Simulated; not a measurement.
# Timings for C5H5BN2: HF and r²SCAN

C5H5BN2 (SMILES Bc1cc(C#C)[nH]n1) has 13 atoms, and is taken here as neutral and with spin multiplicity 1. A run at the r²SCAN-D4/def2-SVP level (137 basis functions) finished in 8.4 s, on 2 threads of an Intel Xeon at 2.5 GHz (Skylake/Cascade Lake). Every run below took under ten seconds.

Neighbour distances include: N–N 1.31 Å, C–N 1.34 to 1.36 Å, C–C 1.20 to 1.42 Å, B–C 1.53 Å. Single points, run with an electronic-structure code. Each run used 2 threads of an Intel Xeon at 2.5 GHz (Skylake/Cascade Lake).

| Method | Basis | Energy (hartree) | HOMO–LUMO gap (eV) | Wall time | Notes |
| --- | --- | --- | --- | --- | --- |
| r²SCAN-D4 | def2-SVP (137 functions) | −327.35285 | 3.92 | 8.4 s | no search from other starts |
| HF | STO-3G (45 functions) | −321.65788 | – | 1.7 s |  |

No ratio is drawn from the two times, since the runs differ in settings.

The r²SCAN-D4/def2-SVP run was launched with `dft run input.yaml --threads 2 --pin off --max-ram 5220MiB --events-out events.jsonl --progress --plain --runs-dir runs`.

Times are wall-clock times, each measured once on a shared host, where other jobs can slow it. The program was a development build of December 2026, and later builds may differ in speed. Unless noted, its times include a search for a lower state from other starts. Results belong to these settings; their convergence is not shown here.
